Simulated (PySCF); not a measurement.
# C5H10F6N2O2Si2 at 2 levels of theory: results, times and hardware

C5H10F6N2O2Si2 (SMILES N#CCO[SiH](N)[SiH3].OC(C(F)(F)F)C(F)(F)F) has 27 atoms, and is taken here as neutral and with spin multiplicity 1. An NMR calculation at the PBE0/pcSseg-1 level (353 basis functions) needed 2.8 min in PySCF, on 1 thread of an Arm Neoverse V2. Every run below took under five minutes.

Neighbour distances include: Si–Si 2.31 Å, Si–O 1.65 Å, Si–N 1.72 Å, C–F 1.33 to 1.34 Å. No bond of normal length joins C2H8N2OSi2 and C3H2F6O, which come within 1.76 Å. NMR calculations, computed with PySCF 2.14.0 (with in-house routines). Settings: density fitting. Each run used 1 thread of an Arm Neoverse V2.
- B3LYP (STO-3G, 103 functions): 28 s; mean C shielding 157.8 ppm, mean H shielding 31.79 ppm, HOMO–LUMO gap 5.56 eV
- PBE0 (pcSseg-1, 353 functions; also field gradients): 2.8 min; mean C shielding 84.5 ppm, mean H shielding 28.02 ppm, HOMO–LUMO gap 6.40 eV

No ratio is drawn from the two times, since the runs differ in settings.

Times are wall-clock times, each measured once on a host shared with other jobs, which makes it rough. Results belong to these settings; their convergence is not shown here.
